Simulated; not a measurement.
# C12H26O: results and run times by method

C12H26O has 39 atoms, and is taken here with a charge of +1 and with spin multiplicity 2. A run at the PBE0-D4/def2-SVP level (312 basis functions) needed 62 s, on 6 threads of an Intel Xeon 6975P-C (Granite Rapids). Every run below took under five minutes.

Neighbour distances: C–O 1.42 Å, C–C 1.52 to 1.54 Å, O–H 0.97 Å, C–H 1.11 to 1.12 Å. Single points, run with an electronic-structure code. Settings: def2-SVP (312 functions); unrestricted; no search from other starts. Hardware for each run: 6 threads of an Intel Xeon 6975P-C (Granite Rapids).

| Method | Energy (hartree) | Wall time | Notes |
| --- | --- | --- | --- |
| PBE-D4 | −546.72163 | 7.5 s | started from an earlier run |
| PBE0-D4 | −546.79075 | 62 s |  |

No cost ratio is given, since the runs differ in settings.

The PBE0-D4 run was launched with `dft run in.yaml --threads 6 --pin off --events-out ev --progress --plain --max-ram 7833MiB`.

Times are wall-clock times, each measured once on a shared host, where other jobs can slow it. The program was a development build of December 2026, and later builds may differ in speed. The results hold for the settings shown, and need not be converged.
